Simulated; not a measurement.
# How long does PBE0 take for C6H18Ga2Te2?

C6H18Ga2Te2 has 28 atoms, and is taken here as neutral and with spin multiplicity 3, which need not be its ground state. A run at the PBE0-D4/def2-SVP level (290 basis functions) finished in 79 s, on 4 threads of an Arm Neoverse V2. Every run below took under five minutes.

Neighbour distances: Ga–Te 2.72 to 2.73 Å, C–Te 2.16 to 2.17 Å, Ga–C 1.98 Å, C–H 1.10 Å. Single points, computed with an electronic-structure code. Settings: def2-SVP (290 functions); unrestricted; no search from other starts; core potential. Hardware for each run: 4 threads of an Arm Neoverse V2.
- PBE-D4 (started from an earlier run): 47 s; energy −4623.59902 hartree
- r²SCAN-D4 (started from an earlier run): 90 s; energy −4624.56572 hartree
- PBE0-D4: 79 s; energy −4623.76012 hartree

No ratio to PBE-D4 is drawn for r²SCAN-D4 or PBE0-D4, because of different settings or a start from an earlier run.

The PBE0-D4 run was launched with `dft run in.yaml --threads 4 --pin off --events-out ev --progress --plain --max-ram 6963MiB`.

Each time is the wall time of a single run on a shared host, where other jobs can slow it. The program was a development build of December 2026, and later builds may differ in speed. Results belong to these settings; their convergence is not shown here.
